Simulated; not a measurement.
# How long does r²SCAN take for CsKI2?

The system is a crystal of composition CsKI2. A run at the r²SCAN level (4 atoms, 4×4×4 k mesh) finished in 24 s, on 1 thread of an Intel Xeon Platinum 8259CL (Cascade Lake), building on an earlier run.

Cell: 4 atoms, space group P4/mmm, edges of 5.364, 5.364 and 7.563 Å, angles of 90°, 54.39 Å³ per atom. Single points, run with an electronic-structure code. Settings: a 4×4×4 k mesh; no spin polarisation; started from an earlier run. Each run used 1 thread of an Intel Xeon Platinum 8259CL (Cascade Lake).
- PBE (plane waves to 420 eV with PAW; also bands on a path): 22 s; gap 3.68 eV
- r²SCAN (plane waves to 500 eV with PAW; also analysis of states): 24 s; gap 4.27 eV

No cost ratio is given, since the runs differ in settings.

The r²SCAN run was launched with `dft run input.yaml --threads 1 --pin off --max-ram 2048MiB --backend cpu --events-out ev --progress --plain --runs-dir out`.

Each time is the wall time of a single run on a host shared with other jobs, which makes it rough. The program was a development build of December 2026, and later builds may differ in speed. Gaps are read on the k mesh, which can miss the band edges. Results belong to these settings; their convergence is not shown here.
